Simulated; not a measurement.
# Timings for SiH6OCl: PBE, CCSD(T) and more

SiH6OCl has 9 atoms, and is taken here with a charge of +1 and with spin multiplicity 1. A run at the CCSD(T)/def2-TZVPPD level (241 basis functions) finished in 63 s, on 4 threads of an Arm Neoverse V1.

Neighbour distances: Si–Cl 2.15 Å, Cl–H 1.61 Å, Si–H 1.47 Å, O–H 0.97 to 1.07 Å. Single points, computed with an electronic-structure code. Settings: def2-TZVPPD (241 functions). Each run used 4 threads of an Arm Neoverse V1.
- PBE-D4: 1.8 s; energy −827.90368 hartree
- r²SCAN-D4: 3.4 s; energy −828.23140 hartree
- B3LYP-D4: 2.5 s; energy −828.37771 hartree
- PBE0-D4: 2.6 s; energy −827.97371 hartree, HOMO–LUMO gap 8.55 eV
- ωB97M-V: 7.0 s; energy −828.23961 hartree
- CCSD(T) (11 frozen orbitals): 63 s; energy −827.26592 hartree, correlation energy −0.65733 hartree

With matching settings and hardware, r²SCAN-D4 took about 1.9 times as long as PBE-D4, ωB97M-V about 4.0 times and CCSD(T) about 36 times.

The CCSD(T) run was launched with `dft run in.yaml --threads 4 --pin off --events-out ev --progress --plain --max-ram 9574MiB`.

Each time is the wall time of a single run on a host shared with other jobs, which makes it rough. The times of the program are those of a development build of December 2026. Unless noted, its times include a search for a lower state from other starts. The results hold for the settings shown, and need not be converged.
